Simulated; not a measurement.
# How long does r²SCAN take for C4H4Li?

C4H4Li has 9 atoms, and is taken here as neutral and with spin multiplicity 2. A run at the r²SCAN-D4/def2-SVP level (85 basis functions) needed 2.5 s, on 2 threads of an Intel Xeon at 2.7 GHz. Every run below took under ten seconds.

Neighbour distances: C–C 1.23 to 1.45 Å, Li–C 1.87 to 2.53 Å, C–H 1.09 Å. Single points, computed with an electronic-structure code. Settings: unrestricted. Hardware for each run: 2 threads of an Intel Xeon at 2.7 GHz.

| Method | Basis | Energy (hartree) | Wall time | Notes |
| --- | --- | --- | --- | --- |
| r²SCAN-D4 | def2-SVP (85 functions) | −162.00951 | 2.5 s | no search from other starts |
| HF | STO-3G (29 functions) | −159.13634 | 0.39 s |  |

No ratio is drawn from the two times, since the runs differ in settings. ⟨S²⟩ of the unrestricted determinant reaches 1.10, against 0.75 for a pure spin state.

The r²SCAN-D4/def2-SVP run was launched with `dft run input.yaml --threads 2 --pin off --max-ram 4350MiB --events-out events.jsonl --progress --plain --runs-dir runs`.

Times are wall-clock times, each measured once on a shared host, where other jobs can slow it. The times of the program are those of a development build of December 2026. Unless noted, its times include a search for a lower state from other starts. The results hold for the settings shown, and need not be converged.
